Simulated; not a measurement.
# C3H6Mg: results and run times by method

C3H6Mg has 10 atoms, and is taken here as neutral and with spin multiplicity 1. A run at the r²SCAN-D4/def2-SVP level (90 basis functions) needed 1.6 s, on 2 threads of an Intel Xeon Platinum 8259CL (Cascade Lake). Every run below took under ten seconds.

Neighbour distances: Mg–C 2.32 Å, C–C 1.38 to 1.44 Å, Mg–H 1.88 Å, C–H 1.09 to 1.23 Å. Single points, computed with an electronic-structure code. Each run used 2 threads of an Intel Xeon Platinum 8259CL (Cascade Lake).
- r²SCAN-D4 (def2-SVP, 90 functions; no search from other starts): 1.6 s; energy −317.67407 hartree
- HF (STO-3G, 30 functions): 0.16 s; energy −312.63534 hartree

No cost ratio is given, since the runs differ in settings.

The r²SCAN-D4/def2-SVP run was launched with `dft run input.yaml --threads 2 --pin off --max-ram 4350MiB --events-out events.jsonl --progress --plain --runs-dir runs`.

Times are wall-clock times, each measured once on a host shared with other jobs, which makes it rough. The program was a development build of December 2026, and later builds may differ in speed. Unless noted, its times include a search for a lower state from other starts. The results hold for the settings shown, and need not be converged.
